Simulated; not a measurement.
# What r²SCAN and CCSD(T) cost for C4H3F3N2

C4H3F3N2 (SMILES FC(F)(F)c1cc[nH]n1) has 12 atoms, and is taken here as neutral and with spin multiplicity 1. A run at the CCSD(T)/def2-SVP level (141 basis functions) finished in 1.9 min, on 2 threads of an Intel Xeon at 2.5 GHz (Skylake/Cascade Lake). Every run below took under five minutes.

Neighbour distances include: C–F 1.34 to 1.35 Å, N–N 1.33 Å, C–N 1.33 to 1.36 Å, C–C 1.38 to 1.50 Å. Single points, run with an electronic-structure code. Hardware for each run: 2 threads of an Intel Xeon at 2.5 GHz (Skylake/Cascade Lake).
- MP2 (def2-TZVPP, 321 functions; 9 frozen orbitals): 47 s; energy −562.41660 hartree, correlation energy −1.77217 hartree
- CCSD(T) (def2-SVP, 141 functions; 9 frozen orbitals): 1.9 min; energy −561.44111 hartree, correlation energy −1.46657 hartree

No cost ratio is given, since the runs differ in settings.

Another geometry was used too. Neighbour distances include: C–F 1.34 Å, N–N 1.32 Å, C–N 1.32 to 1.35 Å, C–C 1.37 to 1.49 Å. Single point, computed with an electronic-structure code. Settings: def2-SVP (141 functions); no search from other starts. r²SCAN-D4 took 6.6 s on 2 threads of an Intel Xeon at 2.5 GHz (Skylake/Cascade Lake). Result: energy −562.56345 hartree, HOMO–LUMO gap 5.92 eV.

The CCSD(T)/def2-SVP run was launched with `dft run input.yaml --threads 2 --pin off --max-ram 5220MiB --events-out events.jsonl --progress --plain --runs-dir runs`.

Each time is the wall time of a single run on a host shared with other jobs, which makes it rough. The times of the program are those of a development build of December 2026. Unless noted, its times include a search for a lower state from other starts. Results belong to these settings; their convergence is not shown here.
